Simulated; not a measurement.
# How long does r²SCAN take for LiGd4InGe4?

The system is a crystal of composition LiGd4InGe4. A relaxation of cell and atoms at the r²SCAN level (10 atoms, 8×6×6 k mesh) took 10 min, on 4 threads of an AMD EPYC 7R43 (Zen 3).

Starting cell: 10 atoms, space group P4/m, edges of 4.204, 7.399 and 7.399 Å, angles of 90°, 23.02 Å³ per atom. Relaxations of cell and atoms, run with an electronic-structure code. Further output: populations. Settings: an 8×6×6 k mesh; spin-polarised. Each one ran with 4 threads of an AMD EPYC 7R43 (Zen 3).

| Method | Basis | Relaxed volume (Å³/atom) | Gap (eV) | Net moment (μB) | Wall time | Notes |
| --- | --- | --- | --- | --- | --- | --- |
| PBE | PAW, 420 eV | 23.05 | none | 28.86 | 6.3 min | also fields on a grid |
| PBEsol+U | PAW, 420 eV | 22.05 | none | 29.13 | 6.5 min | U = 6 eV on Gd |
| r²SCAN | PAW, 500 eV | 22.78 | none | 29.66 | 10 min |  |

No ratio to PBE is drawn for r²SCAN, since the runs differ in settings.

The r²SCAN run was launched with `dft run input.yaml --threads 4 --pin off --max-ram 10240MiB --backend cpu --events-out ev --progress --plain --runs-dir out`.

Times are wall-clock times, each measured once on a host shared with other jobs, which makes it rough. The program was a development build of December 2026, and later builds may differ in speed. With spin, its times can include a search for a lower state. Some runs may not have reached the lowest state. The results hold for the settings shown, and need not be converged.
